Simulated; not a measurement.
# CuGePHF: results and run times by method

CuGePHF (SMILES [F][Ge]=[PH+][Cu]) has 5 atoms, and is taken here with a charge of +1 and with spin multiplicity 2. A run at the CCSD(T)/def2-SVP level (100 basis functions) needed 29 s, on 2 threads of an Intel Xeon 6975P-C (Granite Rapids). Every run below took under a minute.

Neighbour distances: Ge–P 2.55 Å, Cu–P 2.17 Å, Ge–F 1.76 Å, P–H 1.44 Å. Single points, run with an electronic-structure code. Settings: unrestricted. Each one ran with 2 threads of an Intel Xeon 6975P-C (Granite Rapids).

| Method | Basis | Energy (hartree) | Correlation energy (hartree) | Wall time | Notes |
| --- | --- | --- | --- | --- | --- |
| PBE0 | def2-TZVPD (194 functions) | −4158.41872 | – | 11 s | also forces |
| MP2 | def2-TZVPP (199 functions) | −4156.36311 | −1.43536 | 38 s | 20 frozen orbitals |
| CCSD(T) | def2-SVP (100 functions) | −4155.04866 | −0.86268 | 29 s | 20 frozen orbitals |

No ratio to PBE0/def2-TZVPD is drawn for MP2/def2-TZVPP or CCSD(T)/def2-SVP, since the runs differ in settings.

Another geometry was used too. Neighbour distances: Ge–P 2.45 Å, Cu–P 2.28 Å, Ge–F 1.78 Å, P–H 1.39 Å. Single point, run with an electronic-structure code. Settings: def2-SVP (100 functions); unrestricted; no search from other starts. r²SCAN-D4 took 3.6 s on 2 threads of an Intel Xeon 6975P-C (Granite Rapids). Result: energy −4158.30834 hartree.

The CCSD(T)/def2-SVP run was launched with `dft run input.yaml --threads 2 --pin off --max-ram 4350MiB --events-out events.jsonl --progress --plain --runs-dir runs`.

Times are wall-clock times, each measured once on a shared host, where other jobs can slow it. The program was a development build of December 2026, and later builds may differ in speed. Unless noted, its times include a search for a lower state from other starts. Results belong to these settings; their convergence is not shown here.
